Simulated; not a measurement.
# The cost of calculations on BGeSiH2F

BGeSiH2F (SMILES F[BH][Ge]#[SiH]) has 6 atoms, and is taken here as neutral and with spin multiplicity 1. A run at the r²SCAN-D4/def2-SVP level (88 basis functions) took 0.99 s, on 2 threads of an Intel Xeon Platinum 8488C (Sapphire Rapids). Every run below took under ten seconds.

Neighbour distances include: Ge–Si 2.20 Å, B–Ge 2.05 Å, B–F 1.34 Å, Si–H 1.49 Å. Single points, run with an electronic-structure code. Hardware for each run: 2 threads of an Intel Xeon Platinum 8488C (Sapphire Rapids).
- r²SCAN-D4 (def2-SVP, 88 functions; no search from other starts): 0.99 s; energy −2491.79832 hartree
- HF (STO-3G, 39 functions): 0.22 s; energy −2460.80004 hartree

No cost ratio is given, since the runs differ in settings.

The r²SCAN-D4/def2-SVP run was launched with `dft run input.yaml --threads 2 --pin off --max-ram 4350MiB --events-out events.jsonl --progress --plain --runs-dir runs`.

Times are wall-clock times, each measured once on a shared host, where other jobs can slow it. The program was a development build of December 2026, and later builds may differ in speed. Unless noted, its times include a search for a lower state from other starts. The results hold for the settings shown, and need not be converged.
